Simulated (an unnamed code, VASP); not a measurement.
# Timings for BeSnP2: r²SCAN

The system is a crystal of composition BeSnP2. A relaxation of cell and atoms at the r²SCAN+rVV10 level (8 atoms, 6×6×6 k mesh) took 63 s in the unnamed code, on 4 threads of an Arm Neoverse V1.

Starting cell: 8 atoms, space group I4_1/amd, edges of 6.174 Å, angles of 129.8°, 129.8° and 73.7°, 16.94 Å³ per atom. Relaxation of cell and atoms, computed with the unnamed code. Further output: fields on a grid. Settings: plane waves to 500 eV with PAW; a 6×6×6 k mesh; no spin polarisation. r²SCAN+rVV10 took 63 s on 4 threads of an Arm Neoverse V1. Result: relaxed volume 17.08 Å³/atom, no gap.

Another cell: 8 atoms, space group I-42d, edges of 6.610, 6.610 and 5.372 Å, angles of 114°, 114° and 109.8°, 19.52 Å³ per atom. Single point with forces, stress and fields on a grid, computed with VASP 6.6.1. Settings: plane waves to 600 eV with PAW (Be, P, Sn_d); a 6×6×6 k mesh; no spin polarisation; PBEsol. Result: gap 0.79 eV, pressure 0.0 GPa, largest force 0.020 eV/Å.

The r²SCAN+rVV10 run was launched with `dft run input.yaml --threads 4 --pin off --max-ram 4608MiB --backend cpu --events-out ev --progress --plain --runs-dir out`.

Times are wall-clock times, each measured once on a shared host, where other jobs can slow it. The times of the unnamed code are those of a development build of December 2026. Gaps are read on the k mesh, which can miss the band edges. Results belong to these settings; their convergence is not shown here.
